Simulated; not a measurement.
# Timings for C3H5NO2: HF and r²SCAN

C3H5NO2 (SMILES O=CN=CCO) has 11 atoms, and is taken here as neutral and with spin multiplicity 1. A run at the r²SCAN-D4/def2-SVP level (109 basis functions) took 1.7 s, on 2 threads of an Intel Xeon at 2.7 GHz. Every run below took under ten seconds.

Neighbour distances include: C–O 1.20 to 1.40 Å, C–N 1.25 to 1.35 Å, C–C 1.50 Å, O–H 0.96 Å. Single points, computed with an electronic-structure code. Hardware for each run: 2 threads of an Intel Xeon at 2.7 GHz.
- r²SCAN-D4 (def2-SVP, 109 functions; no search from other starts): 1.7 s; energy −322.06447 hartree
- HF (STO-3G, 35 functions): 0.31 s; energy −316.44488 hartree

No ratio is drawn from the two times, since the runs differ in settings.

The r²SCAN-D4/def2-SVP run was launched with `dft run input.yaml --threads 2 --pin off --max-ram 4350MiB --events-out events.jsonl --progress --plain --runs-dir runs`.

Times are wall-clock times, each measured once on a shared host, where other jobs can slow it. The times of the program are those of a development build of December 2026. Unless noted, its times include a search for a lower state from other starts. Results belong to these settings; their convergence is not shown here.
